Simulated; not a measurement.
# C6H5NS: results and run times by method

C6H5NS (SMILES C#Cc1nc(C)cs1) has 13 atoms, and is taken here as neutral and with spin multiplicity 1. A run at the CCSD(T)/def2-SVP level (141 basis functions) needed 51 s, on 2 threads of an Arm Neoverse V1. Every run below took under a minute.

Neighbour distances: C–S 1.72 to 1.76 Å, C–N 1.31 to 1.37 Å, C–C 1.21 to 1.50 Å, C–H 1.07 to 1.10 Å. Single points, run with an electronic-structure code. Each one ran with 2 threads of an Arm Neoverse V1.

| Method | Basis | Energy (hartree) | Correlation energy (hartree) | Wall time | Notes |
| --- | --- | --- | --- | --- | --- |
| MP2 | def2-TZVPP (329 functions) | −683.44945 | −1.31645 | 19 s | 12 frozen orbitals |
| CCSD(T) | def2-SVP (141 functions) | −682.84111 | −1.16684 | 51 s | 12 frozen orbitals |

No cost ratio is given, since the runs differ in settings.

Another geometry was used too. Neighbour distances: C–S 1.72 to 1.77 Å, C–N 1.29 to 1.35 Å, C–C 1.20 to 1.49 Å, C–H 1.05 to 1.09 Å. Single point, computed with an electronic-structure code. Settings: def2-SVP (141 functions); no search from other starts. r²SCAN-D4 took 3.6 s on 2 threads of an Arm Neoverse V1. Result: energy −683.98985 hartree, HOMO–LUMO gap 3.78 eV.

The CCSD(T)/def2-SVP run was launched with `dft run input.yaml --threads 2 --pin off --max-ram 5220MiB --events-out events.jsonl --progress --plain --runs-dir runs`.

Times are wall-clock times, each measured once on a shared host, where other jobs can slow it. The times of the program are those of a development build of December 2026. Unless noted, its times include a search for a lower state from other starts. Results belong to these settings; their convergence is not shown here.
